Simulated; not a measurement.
# Timings for ScSiH3OCl2: ωB97X-V and B3LYP

ScSiH3OCl2 has 8 atoms, and is taken here with a charge of +1 and with spin multiplicity 2. A run at the B3LYP-D4/def2-TZVPD level (250 basis functions) took 69 s, on 4 threads of an Arm Neoverse V1. Every run below took under five minutes.

Neighbour distances include: Sc–Cl 2.29 Å, Sc–Si 3.49 Å, Sc–O 1.85 Å, Si–O 1.64 Å. Single points, computed with an electronic-structure code. Settings: unrestricted. Hardware for each run: 4 threads of an Arm Neoverse V1.

| Method | Basis | Energy (hartree) | Wall time | Notes |
| --- | --- | --- | --- | --- |
| B3LYP-D4 | def2-TZVPD (250 functions) | −2047.67497 | 69 s | also forces |
| ωB97X-V | aug-cc-pVTZ (358 functions) | −2047.27317 | 4.4 min |  |

No ratio is drawn from the two times, since the runs differ in settings.

The B3LYP-D4/def2-TZVPD run was launched with `dft run in.yaml --threads 4 --pin off --events-out ev --progress --plain --max-ram 10444MiB`.

Times are wall-clock times, each measured once on a host shared with other jobs, which makes it rough. The program was a development build of December 2026, and later builds may differ in speed. Unless noted, its times include a search for a lower state from other starts. Results belong to these settings; their convergence is not shown here.
